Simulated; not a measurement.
# C6H15AlO at 3 levels of theory: results, times and hardware

C6H15AlO has 23 atoms, and is taken here with a charge of −1 and with spin multiplicity 2. A run at the PBE-QIDH/def2-SVP level (191 basis functions) took 9.0 s, on 4 threads of an Intel Xeon Platinum 8488C (Sapphire Rapids), building on an earlier run. Every run below took under a minute.

Neighbour distances include: Al–O 1.69 Å, Al–C 1.95 Å, C–O 1.40 Å, C–C 1.53 Å. Single points, run with an electronic-structure code. Settings: def2-SVP (191 functions); unrestricted; no search from other starts. Hardware for each run: 4 threads of an Intel Xeon Platinum 8488C (Sapphire Rapids).

| Method | Energy (hartree) | Wall time | Notes |
| --- | --- | --- | --- |
| PBE-D4 | −554.48097 | 9.5 s | started from an earlier run |
| PBE0-D4 | −554.55659 | 11 s |  |
| PBE-QIDH | −554.31641 | 9.0 s | 12 frozen orbitals; started from an earlier run |

No ratio to PBE-D4 is drawn for PBE0-D4 or PBE-QIDH, because of different settings or a start from an earlier run. The highest filled level lies above zero in at least one run, where the extra charge is then held only by the finite basis.

The PBE-QIDH run was launched with `dft run in.yaml --threads 4 --pin off --events-out ev --progress --plain --max-ram 4787MiB`.

Times are wall-clock times, each measured once on a host shared with other jobs, which makes it rough. The times of the program are those of a development build of December 2026. The results hold for the settings shown, and need not be converged.
